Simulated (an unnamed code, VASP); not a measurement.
The cost of calculations on Ti16O33

The system is a supercell of composition Ti16O33. A run at the HSE06 level (49 atoms, 1×1×1 shifted k mesh) needed 13 s in the unnamed code, on one NVIDIA H100 GPU and 4 threads of an AMD EPYC 7R13 (Zen 3).

Cell: 49 atoms, edges of 9.183, 9.183 and 5.878 Å, angles of 90°, 10.12 Å³ per atom. Single points with forces, populations and analysis of states, computed with the unnamed code. Settings: a 1×1×1 shifted k mesh; no spin polarisation; symmetry off. Each run used one NVIDIA H100 GPU and 4 threads of an AMD EPYC 7R13 (Zen 3).

Method  Basis        Gap (eV)  Largest force (eV/Å)  Wall time
r²SCAN  PAW, 500 eV  2.64      0.063                 3.4 s
HSE06   PAW, 420 eV  3.84      0.767                 13 s

No cost ratio is given, since the runs differ in settings.

Another structure of this composition: 49 atoms, edges of 7.644, 7.644 and 10.703 Å, angles of 69.5°, 69.5° and 88.9°, 11.12 Å³ per atom. Single point with forces, stress and populations, computed with VASP 6.6.1. Settings: plane waves to 520 eV with PAW (O, Ti_sv); a 2×2×1 k mesh; spin-polarised; PBE. Result: gap 2.29 eV, pressure 6.8 GPa, largest force 0.317 eV/Å.

The HSE06 run was launched with:
    dft run in.yaml --threads 4 --pin off --max-ram 38950MiB --runs-dir r --events-out ev --progress --plain --backend cuda --devices 0, --max-vram 37GiB

Times are wall-clock times, each measured once on a shared host, where other jobs can slow it. Other jobs may have used the GPU too. The times of the unnamed code are those of a development build of December 2026. Gaps lie between the cell's highest filled and lowest empty level on the k mesh. The 1×1×1 mesh is coarse, and a denser one would cost more. The results hold for the settings shown, and need not be converged.
